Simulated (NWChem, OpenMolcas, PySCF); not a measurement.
# How long does CCSD(T) take for GaSiH3F2?

GaSiH3F2 (SMILES [F][Ga]([F])[SiH3]) has 7 atoms, and is taken here as neutral and with spin multiplicity 3, which need not be its ground state. A run at the CCSD(T)/6-31G* level (84 basis functions) took 62 s in OpenMolcas, on 1 thread of an Intel Xeon 6975P-C (Granite Rapids).

Neighbour distances: Ga–Si 2.39 Å, Ga–F 1.75 Å, Si–H 1.48 Å. Single points, run with OpenMolcas 26.06. Settings: 6-31G* (84 functions). Hardware for each run: 1 thread of an Intel Xeon 6975P-C (Granite Rapids).

| Method | Energy (hartree) | Dipole (D) | Wall time | Notes |
| --- | --- | --- | --- | --- |
| PBE | −2414.79291 | 4.02 | 35 s | unrestricted |
| revPBE | −2415.16012 | 4.02 | 30 s | unrestricted |
| TPSS | −2415.46186 | 4.09 | 54 s | unrestricted |
| r²SCAN | −2415.30383 | 4.55 | 49 s | unrestricted |
| HF | −2412.39544 | 6.35 | 7.8 s | unrestricted |
| B3LYP | −2415.48841 | 4.68 | 31 s | unrestricted |
| BHLYP | −2415.31073 | 5.53 | 32 s | unrestricted |
| PBE0 | −2414.85407 | 4.87 | 30 s | unrestricted |
| CCSD(T) | −2413.06936 | – | 62 s | 16 frozen orbitals; restricted open-shell |

On like hardware and at like settings, r²SCAN took about 1.4 times as long as PBE, and PBE0 about 0.85 times. A ratio under one can come from fewer iterations or a quieter host. No ratio to PBE is drawn for CCSD(T), since the runs differ in settings.

The geometry is the same as above. Single points, computed with PySCF 2.14.0. Settings: 6-31G* (84 functions); unrestricted. Each run used 1 thread of an AMD EPYC 7R43 (Zen 3).

| Method | Energy (hartree) | Dipole (D) | Notes |
| --- | --- | --- | --- |
| B3LYP | −2415.46979 | 3.79 |  |
| B2PLYP | −2414.74089 | – | 16 frozen orbitals |

The geometry is the same as above. Single points, run with NWChem 7.3.0. Settings: 6-31G* (84 functions); unrestricted. Each one ran with 1 thread of an Intel Xeon Platinum 8488C (Sapphire Rapids).

| Method | Energy (hartree) | Correlation energy (hartree) | Dipole (D) | Notes |
| --- | --- | --- | --- | --- |
| M06-2X | −2415.27736 | – | 4.44 |  |
| MP2 | −2413.04730 | −0.65186 | – | 16 frozen orbitals |

The CCSD(T) run was launched with `pymolcas calc.input > calc.log`.

Each time is the wall time of a single run on a host shared with other jobs, which makes it rough. The results hold for the settings shown, and need not be converged.
